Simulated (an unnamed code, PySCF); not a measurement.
# PH2: results and run times by method

PH2 has 3 atoms, and is taken here with a charge of +1 and with spin multiplicity 3, which need not be its ground state. A run at the CCSD(T)/def2-QZVPP level (130 basis functions) took 2.6 s in the unnamed code, on one NVIDIA H100 GPU and 2 threads of an AMD EPYC 7R13 (Zen 3).

Neighbour distances: P–H 1.43 Å. Single points, computed with the unnamed code.

| Method | Basis | Energy (hartree) | Correlation energy (hartree) | Wall time | Hardware | Notes |
| --- | --- | --- | --- | --- | --- | --- |
| PBE | cc-pVDZ (28 functions) | −341.93293 | – | 0.24 s | 1 thread, Intel Xeon 6975P-C (Granite Rapids) | unrestricted |
| B97M-V | cc-pVDZ (28 functions) | −342.00489 | – | 0.90 s | 1 thread, Intel Xeon 6975P-C (Granite Rapids) | unrestricted |
| r²SCAN | cc-pVDZ (28 functions) | −342.07114 | – | 0.51 s | 1 thread, Intel Xeon 6975P-C (Granite Rapids) | unrestricted |
| HF | cc-pVDZ (28 functions) | −341.50698 | – | 0.09 s | 1 thread, Intel Xeon 6975P-C (Granite Rapids) | unrestricted |
| HSE06 | cc-pVDZ (28 functions) | −341.95934 | – | 0.33 s | 1 thread, Intel Xeon 6975P-C (Granite Rapids) | unrestricted |
| PBE0 | cc-pVDZ (28 functions) | −341.96648 | – | 0.30 s | 1 thread, Intel Xeon 6975P-C (Granite Rapids) | unrestricted |
| ωB97M-V | cc-pVDZ (28 functions) | −342.06306 | – | 0.75 s | 1 thread, Intel Xeon 6975P-C (Granite Rapids) | unrestricted |
| B2PLYP | cc-pVDZ (28 functions) | −341.96417 | – | 0.30 s | 1 thread, Intel Xeon 6975P-C (Granite Rapids) | 5 frozen orbitals; unrestricted |
| RPA@PBE | cc-pVDZ (28 functions) | −341.68204 | −0.18502 | 0.30 s | 1 thread, Intel Xeon 6975P-C (Granite Rapids) | 5 frozen orbitals; unrestricted |
| SC-NEVPT2(4,8) | cc-pVDZ (28 functions) | −341.59504 | – | 1.5 s | 1 thread, Intel Xeon 6975P-C (Granite Rapids) | frozen core; restricted open-shell; density fitting; also forces |
| CCSD(T) | cc-pVDZ (28 functions) | −341.61440 | −0.10741 | 0.30 s | 1 thread, Intel Xeon 6975P-C (Granite Rapids) | 5 frozen orbitals; unrestricted |
| CCSD(T) | def2-QZVPP (130 functions) | −341.66457 | −0.13717 | 2.6 s | 1 × NVIDIA H100 + 2 threads, AMD EPYC 7R13 (Zen 3) | 5 frozen orbitals; unrestricted |
| CCSDT(Q) | cc-pVDZ (28 functions) | −341.61512 | −0.10813 | 1.7 s | 1 thread, Intel Xeon 6975P-C (Granite Rapids) | 5 frozen orbitals; unrestricted |
| CCSDTQ | cc-pVDZ (28 functions) | −341.61510 | −0.11049 | 9.5 s | 1 thread, Intel Xeon 6975P-C (Granite Rapids) | 5 frozen orbitals; restricted open-shell |
| full CI | cc-pVDZ (28 functions) | −341.61510 | – | 1.8 s | 1 thread, Intel Xeon 6975P-C (Granite Rapids) | 5 frozen orbitals; restricted open-shell |

No ratio to PBE/cc-pVDZ is drawn for the higher levels, because of different hardware or settings or searches for a lower state. CCSDT(Q)/cc-pVDZ lies 0.72 millihartree below CCSD(T)/cc-pVDZ.

Neighbour distances: P–H 1.43 Å. Single points, run with PySCF 2.14.0 (with in-house routines). Settings: unrestricted. Hardware for each run: 1 thread of an Arm Neoverse V1.

| Method | Basis | Energy (hartree) | Correlation energy (hartree) | Notes |
| --- | --- | --- | --- | --- |
| HF | aug-cc-pVTZ (96 functions) | −341.52206 | – | density fitting |
| M06-2X | ma-def2-TZVP (53 functions) | −342.08262 | – | density fitting |
| MP2 | aug-cc-pVTZ (96 functions) | −341.62602 | −0.10396 | 5 frozen orbitals |
| CCSD(T) | aug-cc-pVTZ (96 functions) | −341.65384 | −0.13178 | 5 frozen orbitals |

No ratio to HF/aug-cc-pVTZ is drawn for M06-2X/ma-def2-TZVP, MP2/aug-cc-pVTZ or CCSD(T)/aug-cc-pVTZ, since the runs differ in settings. MP2/aug-cc-pVTZ gives 79 % of the correlation energy of CCSD(T)/aug-cc-pVTZ.

The CCSD(T)/def2-QZVPP run was launched with `dft run in.yaml --threads 2 --pin off --events-out ev --progress --plain --max-ram 24576MiB --backend cuda --devices 0, --max-vram 18GiB`.

Times are wall-clock times, each measured once on a host shared with other jobs, which makes it rough. Other jobs may have used the GPU too. The times of the unnamed code are those of a development build of December 2026. Unless noted, its times include a search for a lower state from other starts. The results hold for the settings shown, and need not be converged.
